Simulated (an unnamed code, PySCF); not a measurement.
# How long does CCSD(T) take for C3H8N2SSi2?

C3H8N2SSi2 (SMILES [SiH3]N([SiH3])c1cncs1) has 16 atoms, and is taken here as neutral and with spin multiplicity 1. A run at the CCSD(T)/def2-SVP level (164 basis functions) took 57 s in the unnamed code, on 4 threads of an Arm Neoverse V1.

Neighbour distances include: C–S 1.76 Å, Si–N 1.77 to 1.78 Å, C–N 1.29 to 1.40 Å, C–C 1.38 Å. Single points, run with the unnamed code. Hardware for each run: 4 threads of an Arm Neoverse V1.
- MP2 (def2-TZVPP, 393 functions; 20 frozen orbitals): 20 s; energy −1203.99178 hartree, correlation energy −1.31052 hartree
- CCSD(T) (def2-SVP, 164 functions; 20 frozen orbitals): 57 s; energy −1203.24408 hartree, correlation energy −1.16674 hartree

No ratio is drawn from the two times, since the runs differ in settings.

Another geometry was used too. Neighbour distances include: C–S 1.74 to 1.75 Å, Si–N 1.75 Å, C–N 1.28 to 1.37 Å, C–C 1.37 Å. TDDFT calculation with polarisability, computed with PySCF 2.14.0 (with in-house routines). Settings: def2-SVPD (239 functions); density fitting; PBE0 (6 singlets and 2 triplets). Result: lowest singlet excitation 4.45 eV, HOMO–LUMO gap 5.70 eV.

Neighbour distances include: C–S 1.74 to 1.75 Å, Si–N 1.75 Å, C–N 1.28 to 1.37 Å, C–C 1.37 Å. Single point, computed with the unnamed code. Settings: def2-SVP (164 functions); no search from other starts. r²SCAN-D4 took 3.3 s on 4 threads of an Arm Neoverse V1. Result: energy −1205.14163 hartree.

The CCSD(T)/def2-SVP run was launched with `dft run input.yaml --threads 4 --pin off --max-ram 7830MiB --events-out events.jsonl --progress --plain --runs-dir runs`.

Times are wall-clock times, each measured once on a host shared with other jobs, which makes it rough. The times of the unnamed code are those of a development build of December 2026. Unless noted, its times include a search for a lower state from other starts. Results belong to these settings; their convergence is not shown here.
